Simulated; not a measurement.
# Sn7O16 at 4 levels of theory: results, times and hardware

The system is a supercell of composition Sn7O16. A run at the HSE06 level (23 atoms, 1×1×1 shifted k mesh) finished in 3.0 min, on one NVIDIA H100 GPU and 2 threads of an AMD EPYC 7R13 (Zen 3), building on an earlier run. Every run below took under five minutes.

Cell: 23 atoms, edges of 6.827, 6.827 and 6.476 Å, angles of 90°, 13.12 Å³ per atom. Single points with forces, computed with an electronic-structure code. Settings: a 1×1×1 shifted k mesh; spin-polarised; total moment held. Each run used one NVIDIA H100 GPU and 2 threads of an AMD EPYC 7R13 (Zen 3).

| Method | Basis | Gap (eV) | Largest force (eV/Å) | Net moment (μB) | Wall time | Notes |
| --- | --- | --- | --- | --- | --- | --- |
| LDA | PAW (an earlier set), 420 eV | 0.27 | 0.446 | 2.00 | 20 s |  |
| PBE | PAW (an earlier set), 550 eV | 0.26 | 0.004 | 2.00 | 11 s |  |
| r²SCAN | PAW (an earlier set), 500 eV | 0.26 | 0.541 | 2.00 | 11 s |  |
| HSE06 | PAW (an earlier set), 420 eV | 0.62 | 0.816 | 2.00 | 3.0 min | started from an earlier run; also populations, field gradients and analysis of states |

No ratio to PBE is drawn for r²SCAN or HSE06, since the runs differ in settings. The gap is 0.35 eV wider with HSE06 than with LDA. At one k point in this cell, the results of HSE06 may be off.

Each time is the wall time of a single run on a host shared with other jobs, which makes it rough. Other jobs may have used the GPU too. The times of the program are those of a development build of December 2026. With spin, its times can include a search for a lower state. Gaps lie between the cell's highest filled and lowest empty level on the k mesh. The 1×1×1 mesh is coarse, and a denser one would cost more. The results hold for the settings shown, and need not be converged.
